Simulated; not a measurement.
# What LDA and CCSD(T) cost for ZrH4Se2O2

ZrH4Se2O2 (SMILES [OH][Zr]([OH])([SeH])[SeH]) has 9 atoms, and is taken here as neutral and with spin multiplicity 1. A run at the CCSD(T)/def2-SVP level (143 basis functions) took 46 s, on 4 threads of an Arm Neoverse V2. Every run below took under a minute.

Neighbour distances: Zr–Se 2.60 Å, Zr–O 1.90 Å, Se–H 1.47 Å, O–H 0.95 Å. Single points, computed with an electronic-structure code. Settings: core potential. Each run used 4 threads of an Arm Neoverse V2.

| Method | Basis | Energy (hartree) | Correlation energy (hartree) | HOMO–LUMO gap (eV) | Dipole (D) | Wall time | Notes |
| --- | --- | --- | --- | --- | --- | --- | --- |
| LDA | def2-TZVPP (270 functions) | −4995.29445 | – | 3.45 | – | 2.1 s |  |
| BLYP-D4 | def2-TZVPP (270 functions) | −5003.36943 | – | 3.46 | – | 4.2 s |  |
| B97M-V | def2-TZVPP (270 functions) | −5002.41780 | – | 4.03 | – | 16 s |  |
| r²SCAN-D4 | def2-TZVPP (270 functions) | −5003.26598 | – | 3.94 | 3.47 | 9.0 s | also forces |
| BHLYP-D4 | def2-TZVPP (270 functions) | −5003.14762 | – | 7.31 | – | 7.0 s |  |
| HSE06-D4 | def2-TZVPP (270 functions) | −5002.59299 | – | 4.65 | – | 7.0 s |  |
| PBE0-D4 | def2-TZVPP (270 functions) | −5002.59510 | – | 5.41 | – | 7.0 s |  |
| PBE-QIDH | def2-TZVPP (270 functions) | −5001.87857 | – | – | – | 11 s | 20 frozen orbitals |
| MP2 | def2-TZVPP (270 functions) | −4999.97977 | −1.38789 | – | – | 6.5 s | 20 frozen orbitals |
| RPA@PBE | def2-TZVPP (270 functions) | −5000.58613 | −2.08760 | – | – | 9.5 s | 20 frozen orbitals |
| CCSD(T) | def2-SVP (143 functions) | −4998.94343 | −1.15042 | – | – | 46 s | 20 frozen orbitals |

With matching settings and hardware, PBE-QIDH/def2-TZVPP took about 5.2 times as long as LDA/def2-TZVPP, MP2/def2-TZVPP about 3.1 times and RPA@PBE/def2-TZVPP about 4.5 times. No ratio to LDA/def2-TZVPP is drawn for r²SCAN-D4/def2-TZVPP or CCSD(T)/def2-SVP, since the runs differ in settings.

The CCSD(T)/def2-SVP run was launched with `dft run in.yaml --threads 4 --pin off --events-out ev --progress --plain --max-ram 11315MiB`.

Each time is the wall time of a single run on a shared host, where other jobs can slow it. The times of the program are those of a development build of December 2026. Unless noted, its times include a search for a lower state from other starts. The results hold for the settings shown, and need not be converged.
